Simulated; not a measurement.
# What PBEsol and HSE06 cost for Li64SiO31

The system is a supercell of composition Li64SiO31 with a charge of +1 per cell. A run at the HSE06 level (96 atoms, 1×1×1 shifted k mesh) finished in 20 s, on one NVIDIA GB200 GPU and 8 threads of an Arm Neoverse V2. Every run below took under a minute.

Cell: 96 atoms, edges of 9.160 Å, angles of 90°, 8.01 Å³ per atom. Single point with forces, populations and analysis of states, computed with an electronic-structure code. Settings: plane waves to 420 eV with PAW; a 1×1×1 shifted k mesh; spin-polarised; symmetry off. HSE06 took 20 s on one NVIDIA GB200 GPU and 8 threads of an Arm Neoverse V2. Result: gap 2.71 eV, largest force 0.087 eV/Å, net moment 3.00 μB.

Starting cell: 96 atoms, edges of 9.160 Å, angles of 90°, 8.01 Å³ per atom. Its atoms' positions may differ from those above. Relaxation of the atoms, computed with an electronic-structure code. Further output: populations. Settings: plane waves to 420 eV with PAW; a 1×1×1 shifted k mesh; spin-polarised; symmetry off. PBEsol took 4.2 s on one NVIDIA GB200 GPU and 8 threads of an Arm Neoverse V2. Result: gap 1.36 eV, net moment 3.00 μB.

The HSE06 run was launched with `dft run in.yaml --threads 8 --pin off --max-ram 118750MiB --runs-dir r --events-out ev --progress --plain --backend cuda --devices 0, --max-vram 170GiB`.

Each time is the wall time of a single run on a host shared with other jobs, which makes it rough. Other jobs may have used the GPU too. The times of the program are those of a development build of December 2026. With spin, its times can include a search for a lower state. Gaps lie between the cell's highest filled and lowest empty level on the k mesh. Results belong to these settings; their convergence is not shown here.
